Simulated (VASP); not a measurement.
# The cost of calculations on PtGe2Te2

The system is an interface cell of composition PtGe2Te2. A run at the HSE06 level (5 atoms, 6×6×1 k mesh) needed 51 min in VASP, with 4 MPI ranks on an Intel Xeon Platinum 8375C (Ice Lake).

Cell: 5 atoms, edges of 3.997, 3.997 and 21.660 Å, angles of 90°, 90° and 120°. Single points with forces, stress and fields on a grid, computed with VASP 6.6.1. Settings: plane waves to 410 eV with PAW (Ge_d, Pt, Te); no spin polarisation.

| Method | k mesh | Gap (eV) | Largest force (eV/Å) | Wall time | Hardware |
| --- | --- | --- | --- | --- | --- |
| PBE-D3(BJ) | 12×12×1 | 0.01 | 0.016 | 3.1 min | 1 MPI rank, AMD EPYC (Zen 5) |
| HSE06 | 6×6×1 | 0.04 | 0.440 | 51 min | 4 MPI ranks, Intel Xeon Platinum 8375C (Ice Lake) |

No ratio is drawn from the two times, since the runs differ in hardware and settings. The time of HSE06 includes a first step with PBE, which took 47 s.

Each step of the HSE06 run was launched with `mpirun -np 4 vasp_std > vasp.out`.

Times are wall-clock times, each measured once on a host shared with other jobs, which makes it rough. Gaps lie between the cell's highest filled and lowest empty level on the k mesh. The results hold for the settings shown, and need not be converged.
